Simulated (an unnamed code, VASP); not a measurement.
# The cost of calculations on Cd3GaAs3

The system is a crystal of composition Cd3GaAs3. A relaxation of cell and atoms at the r²SCAN+rVV10 level (7 atoms, 4×4×4 k mesh) finished in 15 min in VASP, with 1 MPI rank on an AMD EPYC (Zen 5).

Starting cell: 7 atoms, space group Pm-3m, edges of 5.480 Å, angles of 90°, 23.51 Å³ per atom. Relaxation of cell and atoms, run with VASP 6.6.1. Settings: plane waves to 550 eV with PAW (As, Cd, Ga_d); a 4×4×4 k mesh; no spin polarisation. r²SCAN+rVV10 took 15 min with 1 MPI rank on an AMD EPYC (Zen 5). Result: relaxed volume 24.02 Å³/atom, no gap.

The time of r²SCAN+rVV10 includes a first relaxation with PBE, which took 2.4 min.

Starting cell: 7 atoms, space group Pm-3m, edges of 5.460 Å, angles of 90°, 23.25 Å³ per atom. Relaxation of cell and atoms, computed with the unnamed code. Settings: plane waves to 420 eV with PAW; a 4×4×4 k mesh; no spin polarisation; PBEsol. Result: relaxed volume 23.51 Å³/atom, no gap.

Each step of the r²SCAN+rVV10 run was launched with `mpirun -np 1 vasp_std > vasp.out`.

Times are wall-clock times, each measured once on a host shared with other jobs, which makes it rough. Results belong to these settings; their convergence is not shown here.
